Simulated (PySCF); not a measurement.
# C7H10FP at 2 levels of theory: results, times and hardware

C7H10FP (SMILES FC1=CCCP1C1CC1) has 19 atoms, and is taken here as neutral and with spin multiplicity 1. An NMR calculation at the PBE0/pcSseg-1 level (210 basis functions) took 31 s in PySCF, on 1 thread of an Arm Neoverse V2. Every run below took under a minute.

Neighbour distances: C–P 1.83 to 1.87 Å, C–F 1.33 Å, C–C 1.34 to 1.54 Å, C–H 1.09 to 1.11 Å. NMR calculations, run with PySCF 2.14.0 (with in-house routines). Settings: pcSseg-1 (210 functions); density fitting. Each one ran with 1 thread of an Arm Neoverse V2.

| Method | Mean C shielding (ppm) | Mean H shielding (ppm) | HOMO–LUMO gap (eV) | Wall time | Notes |
| --- | --- | --- | --- | --- | --- |
| PBE0 | 130.7 | 29.39 | 6.69 | 31 s | continuum solvent, chloroform; also field gradients |
| WP04 | 116.5 | 29.86 | 5.75 | 28 s |  |

No ratio is drawn from the two times, since the runs differ in settings.

Each time is the wall time of a single run on a shared host, where other jobs can slow it. The results hold for the settings shown, and need not be converged.
